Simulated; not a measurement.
CH4BO: results and run times by method

CH4BO has 7 atoms, and is taken here with a charge of −1 and with spin multiplicity 1. A run at the CCSD(T)/def2-TZVPPD level (182 basis functions) needed 32 s, on 2 threads of an Arm Neoverse V2. Every run below took under a minute.

Neighbour distances include: C–O 1.42 Å, B–C 1.44 Å, O–H 0.96 Å, C–H 1.09 Å. Single points, computed with an electronic-structure code. Settings: def2-TZVPPD (182 functions). Hardware for each run: 2 threads of an Arm Neoverse V2.

Method     Energy (hartree)  Correlation energy (hartree)  HOMO–LUMO gap (eV)  Wall time  Notes
PBE-D4     −140.45247        –                             –                   1.5 s
r²SCAN-D4  −140.54381        –                             –                   3.3 s
B3LYP-D4   −140.64496        –                             –                   2.0 s
PBE0-D4    −140.45869        –                             3.20                2.0 s
ωB97M-V    −140.56272        –                             –                   6.0 s
CCSD(T)    −140.33958        −0.59342                      –                   32 s       3 frozen orbitals

On like hardware and at like settings, r²SCAN-D4 took about 2.2 times as long as PBE-D4, ωB97M-V about 4.0 times and CCSD(T) about 21 times. The highest filled level lies above zero in at least one run, where the extra charge is then held only by the finite basis.

The CCSD(T) run was launched with:
    dft run in.yaml --threads 2 --pin off --events-out ev --progress --plain --max-ram 4352MiB

Times are wall-clock times, each measured once on a shared host, where other jobs can slow it. The times of the program are those of a development build of December 2026. Unless noted, its times include a search for a lower state from other starts. Results belong to these settings; their convergence is not shown here.
